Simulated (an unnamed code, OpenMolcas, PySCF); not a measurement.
AlH3F: results and run times by method

AlH3F has 5 atoms, and is taken here as neutral and with spin multiplicity 2. A run at the full CI/STO-3G level (17 basis functions) took 2.4 s in the unnamed code, on 1 thread of an Arm Neoverse V2.

Neighbour distances: Al–F 1.70 Å, Al–H 1.61 Å. Single points, computed with the unnamed code. Settings: STO-3G (17 functions); unrestricted. Each run used 1 thread of an Arm Neoverse V2.

Method    Energy (hartree)  Correlation energy (hartree)  Wall time  Notes
BLYP      −339.55256        –                             4.2 s
PBE       −339.35735        –                             4.2 s
r²SCAN    −339.55477        –                             9.9 s
HF        −338.68309        –                             0.39 s
B3LYP     −339.60734        –                             4.8 s
HSE06     −339.39014        –                             6.3 s
PBE0      −339.39926        –                             4.8 s
B2PLYP    −339.33508        –                             6.6 s      6 frozen orbitals
MP2       −338.72502        −0.04194                      0.87 s     6 frozen orbitals
CCSD(T)   −338.75549        −0.07240                      1.0 s      6 frozen orbitals
CCSDT     −338.75700        −0.07391                      1.5 s      6 frozen orbitals
CCSDT(Q)  −338.75706        −0.07397                      1.7 s      6 frozen orbitals
CCSDTQ    −338.75707        −0.07398                      35 s       6 frozen orbitals
full CI   −338.75706        –                             2.4 s      6 frozen orbitals

No ratio to PBE is drawn for the higher levels, because of different settings or searches for a lower state. CCSDTQ lies 1.58 millihartree below CCSD(T). The T1 diagnostic reaches 0.093, so coupled cluster is less dependable here than usual.

The geometry is the same as above. Single points, run with PySCF 2.14.0. Settings: STO-3G (17 functions); unrestricted. Each run used 1 thread of an Arm Neoverse V2.

Method   Energy (hartree)  Correlation energy (hartree)  Dipole (D)  Notes
PBE0     −339.39875        –                             1.46
B2PLYP   −339.33508        –                             –           6 frozen orbitals
MP2      −338.72502        −0.04194                      –           6 frozen orbitals
CISD     −338.74930        −0.06621                      –           6 frozen orbitals
CCSD(T)  −338.75549        −0.07240                      –           6 frozen orbitals

MP2 gives 58 % of the correlation energy of CCSD(T). The T1 diagnostic reaches 0.057, so coupled cluster is less dependable here than usual.

The geometry is the same as above. Single points, run with OpenMolcas 26.06. Settings: STO-3G (17 functions); unrestricted. Each run used 1 thread of an Intel Xeon Platinum 8488C (Sapphire Rapids).

Method  Energy (hartree)  Dipole (D)
PBE     −339.35733        2.53
r²SCAN  −339.55362        4.10
HF      −338.68309        4.10
B3LYP   −339.60665        1.48

The full CI run was launched with:
    dft run molecule.yaml --threads 1 --pin off --max-ram 2610MiB --events-out events.jsonl --progress --plain --runs-dir runs

Each time is the wall time of a single run on a host shared with other jobs, which makes it rough. The times of the unnamed code are those of a development build of December 2026. Unless noted, its times include a search for a lower state from other starts. The results hold for the settings shown, and need not be converged.
